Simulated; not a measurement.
# SiN2H6O: results and run times by method

SiN2H6O (SMILES N[SiH](N)O) has 10 atoms, and is taken here as neutral and with spin multiplicity 3, which need not be its ground state. A run at the PBE0/def2-TZVPD level (211 basis functions) finished in 18 s, on 1 thread of an Intel Xeon Platinum 8488C (Sapphire Rapids). Every run below took under a minute.

Neighbour distances include: Si–O 1.67 Å, Si–N 1.72 to 1.73 Å, Si–H 1.48 Å, O–H 0.97 Å. Single point, run with an electronic-structure code. Settings: def2-TZVPD (211 functions); unrestricted. PBE0 took 18 s on 1 thread of an Intel Xeon Platinum 8488C (Sapphire Rapids). Result: energy −477.49041 hartree.

Another geometry was used too. Neighbour distances include: Si–O 1.63 Å, Si–N 1.72 to 1.73 Å, Si–H 1.46 Å, O–H 0.95 Å. Single point, computed with an electronic-structure code. Settings: def2-SVP (90 functions); unrestricted; no search from other starts. r²SCAN-D4 took 4.5 s on 1 thread of an Intel Xeon Platinum 8488C (Sapphire Rapids). Result: energy −477.32184 hartree.

The PBE0/def2-TZVPD run was launched with `dft run input.yaml --threads 1 --pin off --max-ram 2610MiB --events-out events.jsonl --progress --plain --runs-dir runs`.

Each time is the wall time of a single run on a host shared with other jobs, which makes it rough. The times of the program are those of a development build of December 2026. Unless noted, its times include a search for a lower state from other starts. Results belong to these settings; their convergence is not shown here.
